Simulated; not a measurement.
CBF5O at 11 levels of theory: results, times and hardware

CBF5O (SMILES FB(F)OC(F)(F)F) has 8 atoms, and is taken here as neutral and with spin multiplicity 1. A run at the CCSD(T)/def2-TZVPP level (248 basis functions) took 7.5 min, on 4 threads of an Arm Neoverse V2.

Neighbour distances: C–F 1.32 to 1.33 Å, B–F 1.31 Å, C–O 1.35 Å, B–O 1.37 Å. Single points, run with an electronic-structure code. Hardware for each run: 4 threads of an Arm Neoverse V2.

Method     Basis                       Energy (hartree)  Correlation energy (hartree)  HOMO–LUMO gap (eV)  Dipole (D)  Wall time  Notes
BLYP-D4    def2-TZVPP (248 functions)  −637.81276        –                             8.94                –           2.1 s
revPBE-D4  def2-TZVPP (248 functions)  −637.66273        –                             9.01                –           2.0 s
B97M-V     def2-TZVPP (248 functions)  −637.68141        –                             10.14               –           8.0 s
r²SCAN-D4  def2-TZVPP (248 functions)  −637.60214        –                             9.97                0.25        5.5 s      also forces
BHLYP-D4   def2-TZVPP (248 functions)  −637.63197        –                             14.54               –           3.4 s
HSE06-D4   def2-TZVPP (248 functions)  −637.22083        –                             11.22               –           3.5 s
PBE0-D4    def2-TZVPP (248 functions)  −637.24696        –                             12.02               –           3.1 s
B2PLYP     def2-TZVPP (248 functions)  −637.51173        –                             –                   –           6.5 s      8 frozen orbitals
MP2        def2-QZVPP (456 functions)  −636.98575        −1.85928                      –                   –           24 s       8 frozen orbitals
RPA@PBE    def2-TZVPP (248 functions)  −637.52849        −2.52999                      –                   –           6.5 s      8 frozen orbitals
CCSD(T)    def2-TZVPP (248 functions)  −636.85872        −1.76016                      –                   –           7.5 min    8 frozen orbitals

At the same numerical settings on the same kind of machine, B2PLYP/def2-TZVPP took about 3.1 times as long as BLYP-D4/def2-TZVPP, RPA@PBE/def2-TZVPP about 3.1 times and CCSD(T)/def2-TZVPP about 210 times. No ratio to BLYP-D4/def2-TZVPP is drawn for r²SCAN-D4/def2-TZVPP or MP2/def2-QZVPP, since the runs differ in settings.

The CCSD(T)/def2-TZVPP run was launched with:
    dft run in.yaml --threads 4 --pin off --events-out ev --progress --plain --max-ram 11315MiB

Times are wall-clock times, each measured once on a shared host, where other jobs can slow it. The program was a development build of December 2026, and later builds may differ in speed. Unless noted, its times include a search for a lower state from other starts. The results hold for the settings shown, and need not be converged.
